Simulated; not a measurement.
The cost of calculations on C4H12BNO

C4H12BNO (SMILES CB(N)OC(C)C) has 19 atoms, and is taken here as neutral and with spin multiplicity 1. A run at the CCSD(T)/def2-SVP level (158 basis functions) needed 84 s, on 4 threads of an Arm Neoverse N1. Every run below took under five minutes.

Neighbour distances include: C–O 1.42 Å, B–O 1.38 Å, C–C 1.53 Å, B–N 1.41 Å. Single points, computed with an electronic-structure code. Hardware for each run: 4 threads of an Arm Neoverse N1.

Method   Basis                       Energy (hartree)  Correlation energy (hartree)  Wall time  Notes
MP2      def2-TZVPP (385 functions)  −313.94511        −1.25322                      17 s       7 frozen orbitals
CCSD(T)  def2-SVP (158 functions)    −313.46302        −1.12379                      84 s       7 frozen orbitals

No cost ratio is given, since the runs differ in settings.

Another geometry was used too. Neighbour distances include: C–O 1.41 Å, B–O 1.36 Å, C–C 1.53 Å, B–N 1.41 Å. Single point, computed with an electronic-structure code. Settings: def2-SVP (158 functions); no search from other starts. r²SCAN-D4 took 3.6 s on 4 threads of an Arm Neoverse N1. Result: energy −314.16486 hartree.

The CCSD(T)/def2-SVP run was launched with:
    dft run input.yaml --threads 4 --pin off --max-ram 7830MiB --events-out events.jsonl --progress --plain --runs-dir runs

Times are wall-clock times, each measured once on a shared host, where other jobs can slow it. The times of the program are those of a development build of December 2026. Unless noted, its times include a search for a lower state from other starts. Results belong to these settings; their convergence is not shown here.
